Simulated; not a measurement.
# What PBE and MP2 cost for CH3AlOS

CH3AlOS has 7 atoms, and is taken here with a charge of +1 and with spin multiplicity 2. A run at the MP2/def2-QZVPP level (344 basis functions) took 86 s, on 2 threads of an Arm Neoverse V1. Every run below took under five minutes.

Neighbour distances include: C–S 1.62 Å, Al–O 1.69 Å, Al–C 1.98 Å, Al–H 1.58 Å. Single points, computed with an electronic-structure code. Settings: unrestricted. Each run used 2 threads of an Arm Neoverse V1.

| Method | Basis | Energy (hartree) | Correlation energy (hartree) | Wall time | Notes |
| --- | --- | --- | --- | --- | --- |
| PBE-D4 | def2-TZVPP (188 functions) | −755.09845 | – | 7.5 s |  |
| r²SCAN-D4 | def2-TZVPP (188 functions) | −755.41803 | – | 14 s |  |
| B3LYP-D4 | def2-TZVPP (188 functions) | −755.58021 | – | 7.0 s |  |
| PBE0-D4 | def2-TZVPP (188 functions) | −755.14683 | – | 6.5 s |  |
| ωB97M-V | def2-TZVPP (188 functions) | −755.45018 | – | 21 s |  |
| B2PLYP | def2-TZVPP (188 functions) | −755.20686 | – | 16 s | 12 frozen orbitals |
| MP2 | def2-TZVPP (188 functions) | −754.33399 | −0.59401 | 16 s | 12 frozen orbitals |
| MP2 | def2-QZVPP (344 functions) | −754.40467 | −0.64071 | 86 s | 12 frozen orbitals |

No ratio to PBE-D4/def2-TZVPP is drawn for the higher levels, because of different settings or searches for a lower state. ⟨S²⟩ of the unrestricted determinant reaches 0.98, against 0.75 for a pure spin state.

The MP2/def2-QZVPP run was launched with `dft run in.yaml --threads 2 --pin off --events-out ev --progress --plain --max-ram 4352MiB`.

Times are wall-clock times, each measured once on a shared host, where other jobs can slow it. The program was a development build of December 2026, and later builds may differ in speed. Unless noted, its times include a search for a lower state from other starts. Results belong to these settings; their convergence is not shown here.
